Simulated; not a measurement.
# How long does CCSD(T) take for C2HS?

C2HS has 4 atoms, and is taken here with a charge of −1 and with spin multiplicity 1. A run at the CCSD(T)/def2-TZVPPD level (142 basis functions) took 8.0 s, on 2 threads of an Intel Xeon Platinum 8223CL. Every run below took under ten seconds.

Neighbour distances: C–S 1.93 Å, C–C 1.31 Å, S–H 1.36 Å. Single points, run with an electronic-structure code. Settings: def2-TZVPPD (142 functions). Each one ran with 2 threads of an Intel Xeon Platinum 8223CL.

| Method | Energy (hartree) | Correlation energy (hartree) | HOMO–LUMO gap (eV) | Wall time | Notes |
| --- | --- | --- | --- | --- | --- |
| PBE-D4 | −474.66162 | – | – | 1.0 s |  |
| r²SCAN-D4 | −474.85070 | – | – | 1.8 s |  |
| B3LYP-D4 | −474.94954 | – | – | 1.4 s |  |
| PBE0-D4 | −474.69048 | – | 4.75 | 1.2 s |  |
| ωB97M-V | −474.88037 | – | – | 3.3 s |  |
| CCSD(T) | −474.28262 | −0.53710 | – | 8.0 s | 7 frozen orbitals |

On like hardware and at like settings, r²SCAN-D4 took about 1.8 times as long as PBE-D4, ωB97M-V about 3.3 times and CCSD(T) about 8.0 times.

The CCSD(T) run was launched with `dft run in.yaml --threads 2 --pin off --events-out ev --progress --plain --max-ram 4352MiB`.

Each time is the wall time of a single run on a host shared with other jobs, which makes it rough. The program was a development build of December 2026, and later builds may differ in speed. Unless noted, its times include a search for a lower state from other starts. Results belong to these settings; their convergence is not shown here.
